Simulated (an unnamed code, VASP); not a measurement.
# Au2Pb: PBEsol and r²SCAN

The system is a crystal of composition Au2Pb. A relaxation of cell and atoms at the r²SCAN level (3 atoms, 6×6×6 k mesh) finished in 36 s in the unnamed code, on 1 thread of an Arm Neoverse V2.

Starting cell: 3 atoms, space group P6/mmm, edges of 4.356, 4.356 and 3.784 Å, angles of 90°, 90° and 120°, 20.73 Å³ per atom. Relaxation of cell and atoms, run with the unnamed code. Settings: plane waves to 500 eV with PAW; a 6×6×6 k mesh; no spin polarisation. r²SCAN took 36 s on 1 thread of an Arm Neoverse V2. Result: relaxed volume 22.76 Å³/atom, no gap.

Starting cell: 3 atoms, space group P6/mmm, edges of 4.308, 4.308 and 3.700 Å, angles of 90°, 90° and 120°, 19.82 Å³ per atom. Relaxation of cell and atoms, run with VASP 6.6.1. Settings: plane waves to 500 eV with PAW (Au, Pb_d); a 6×6×6 k mesh; no spin polarisation; PBEsol. Result: relaxed volume 21.83 Å³/atom, no gap.

A busy host probably lengthened the run of PBEsol.

The r²SCAN run was launched with `dft run input.yaml --threads 1 --pin off --max-ram 2560MiB --backend cpu --events-out ev --progress --plain --runs-dir out`.

Times are wall-clock times, each measured once on a shared host, where other jobs can slow it. The unnamed code was a development build of December 2026, and later builds may differ in speed. Results belong to these settings; their convergence is not shown here.
